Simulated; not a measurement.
# How long does HSE06 take for Hf18GaC3H9O36?

The system is a slab of composition Hf18GaC3H9O36. A run at the HSE06-D3(BJ) level (67 atoms, 1×1×1 k mesh) needed 21 s, on one NVIDIA H100 GPU and 4 threads of an AMD EPYC 7R13 (Zen 3). Every run below took under a minute.

Cell: 67 atoms, edges of 10.776, 10.776 and 19.899 Å, angles of 90°, 90° and 60°. Single points, computed with an electronic-structure code. Settings: a 1×1×1 k mesh; no spin polarisation. Hardware for each run: one NVIDIA H100 GPU and 4 threads of an AMD EPYC 7R13 (Zen 3).
- PBE-D3(BJ) (plane waves to 420 eV with PAW; also forces): 4.1 s; gap 3.39 eV, largest force 0.513 eV/Å
- r²SCAN+rVV10 (plane waves to 500 eV with PAW; also forces): 13 s; gap 3.78 eV, largest force 0.629 eV/Å
- HSE06-D3(BJ) (plane waves to 420 eV with PAW): 21 s; gap 4.82 eV

No ratio to PBE-D3(BJ) is drawn for r²SCAN+rVV10 or HSE06-D3(BJ), since the runs differ in settings. From PBE-D3(BJ) to HSE06-D3(BJ) the gap goes from 3.39 to 4.82 eV. The forces show that the atoms are well away from equilibrium.

Times are wall-clock times, each measured once on a shared host, where other jobs can slow it. Other jobs may have used the GPU too. The times of the program are those of a development build of December 2026. Gaps lie between the cell's highest filled and lowest empty level on the k mesh. Results belong to these settings; their convergence is not shown here.
